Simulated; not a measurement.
Timings for AlSiH2SBr: BLYP, CCSD(T) and more

AlSiH2SBr (SMILES [Br][Al]1[SiH2][S]1) has 6 atoms, and is taken here as neutral and with spin multiplicity 1. A run at the CCSD(T)/def2-TZVPP level (202 basis functions) finished in 31 s, on 2 threads of an Intel Xeon 6975P-C (Granite Rapids). Every run below took under a minute.

Neighbour distances include: Al–Br 2.23 Å, Si–S 2.21 Å, Al–S 2.16 Å, Al–Si 2.31 Å. Single points, run with an electronic-structure code. Hardware for each run: 2 threads of an Intel Xeon 6975P-C (Granite Rapids).

Method     Basis                       Energy (hartree)  Correlation energy (hartree)  HOMO–LUMO gap (eV)  Dipole (D)  Wall time  Notes
BLYP-D4    def2-TZVPP (202 functions)  −3505.64120       –                             3.29                –           1.8 s
revPBE-D4  def2-TZVPP (202 functions)  −3505.21690       –                             3.40                –           1.6 s
B97M-V     def2-TZVPP (202 functions)  −3504.91544       –                             3.79                –           6.5 s
r²SCAN-D4  def2-TZVPP (202 functions)  −3505.51802       –                             3.84                1.30        4.0 s      also forces
HSE06-D4   def2-TZVPP (202 functions)  −3504.92847       –                             4.35                –           3.9 s
LC-ωPBE    def2-TZVPP (202 functions)  −3504.95370       –                             9.60                –           3.0 s
PBE0-D4    def2-TZVPP (202 functions)  −3504.94395       –                             5.11                –           3.3 s
B2PLYP     def2-TZVPP (202 functions)  −3504.85933       –                             –                   –           5.5 s      24 frozen orbitals
MP2        def2-QZVPP (359 functions)  −3503.15478       −0.97832                      –                   –           16 s       24 frozen orbitals
RPA@PBE    def2-TZVPP (202 functions)  −3503.08234       −1.03946                      –                   –           3.9 s      24 frozen orbitals
CCSD(T)    def2-TZVPP (202 functions)  −3502.79839       −0.69728                      –                   –           31 s       24 frozen orbitals

At the same numerical settings on the same kind of machine, B2PLYP/def2-TZVPP took about 3.0 times as long as BLYP-D4/def2-TZVPP, RPA@PBE/def2-TZVPP about 2.2 times and CCSD(T)/def2-TZVPP about 17 times. No ratio to BLYP-D4/def2-TZVPP is drawn for r²SCAN-D4/def2-TZVPP or MP2/def2-QZVPP, since the runs differ in settings.

The CCSD(T)/def2-TZVPP run was launched with:
    dft run in.yaml --threads 2 --pin off --events-out ev --progress --plain --max-ram 4352MiB

Times are wall-clock times, each measured once on a shared host, where other jobs can slow it. The program was a development build of December 2026, and later builds may differ in speed. Unless noted, its times include a search for a lower state from other starts. The results hold for the settings shown, and need not be converged.
